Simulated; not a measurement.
Rb3H4 at 2 levels of theory: results, times and hardware

Rb3H4 has 7 atoms, and is taken here with a charge of −2 and with spin multiplicity 2. A run at the r²SCAN50/def2-TZVPD level (135 basis functions) needed 63 s, on 4 threads of an AMD EPYC 9R45 (Zen 5). Every run below took under five minutes.

Neighbour distances: Rb–Rb 3.95 to 3.96 Å, Rb–H 2.77 to 2.81 Å. Single point with forces, run with an electronic-structure code. Settings: def2-TZVPD (135 functions); unrestricted; core potential. r²SCAN50 took 63 s on 4 threads of an AMD EPYC 9R45 (Zen 5). Result: energy −74.49534 hartree.

Another geometry was used too. Neighbour distances: Rb–Rb 3.44 to 3.71 Å, Rb–H 2.45 to 2.88 Å. The geometry need not be a minimum. Single point with forces, run with an electronic-structure code. Settings: STO-3G (70 functions); unrestricted; no search from other starts. B3LYP5 took 1.0 s on 4 threads of an AMD EPYC 9R45 (Zen 5). Result: energy −8728.38592 hartree.

The r²SCAN50/def2-TZVPD run was launched with:
    dft run in.yaml --threads 4 --pin off --events-out ev --progress --plain --max-ram 3916MiB

Times are wall-clock times, each measured once on a shared host, where other jobs can slow it. The times of the program are those of a development build of December 2026. Unless noted, its times include a search for a lower state from other starts. The results hold for the settings shown, and need not be converged.
